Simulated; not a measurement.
# CBrF2: results and run times by method

CBrF2 has 4 atoms, and is taken here with a charge of −1 and with spin multiplicity 1. A run at the CCSD(T)/def2-TZVPPD level (174 basis functions) needed 73 s, on 2 threads of an AMD EPYC 7R13 (Zen 3). Every run below took under five minutes.

Neighbour distances: C–Br 1.87 Å, C–F 1.34 Å. No bond of normal length joins F and CBrF, which come within 2.32 Å. Single points, run with an electronic-structure code. Settings: def2-TZVPPD (174 functions). Each run used 2 threads of an AMD EPYC 7R13 (Zen 3).

| Method | Energy (hartree) | Correlation energy (hartree) | HOMO–LUMO gap (eV) | Wall time | Notes |
| --- | --- | --- | --- | --- | --- |
| PBE-D4 | −2811.38268 | – | – | 2.0 s |  |
| r²SCAN-D4 | −2811.86746 | – | – | 2.9 s |  |
| B3LYP-D4 | −2812.02307 | – | – | 2.8 s |  |
| PBE0-D4 | −2811.44907 | – | 3.52 | 2.6 s |  |
| ωB97M-V | −2811.78214 | – | – | 6.5 s |  |
| CCSD(T) | −2810.15581 | −1.00393 | – | 73 s | 12 frozen orbitals |

On like hardware and at like settings, r²SCAN-D4 took about 1.5 times as long as PBE-D4, ωB97M-V about 3.3 times and CCSD(T) about 37 times.

The CCSD(T) run was launched with `dft run in.yaml --threads 2 --pin off --events-out ev --progress --plain --max-ram 4352MiB`.

Each time is the wall time of a single run on a shared host, where other jobs can slow it. The times of the program are those of a development build of December 2026. Unless noted, its times include a search for a lower state from other starts. The results hold for the settings shown, and need not be converged.
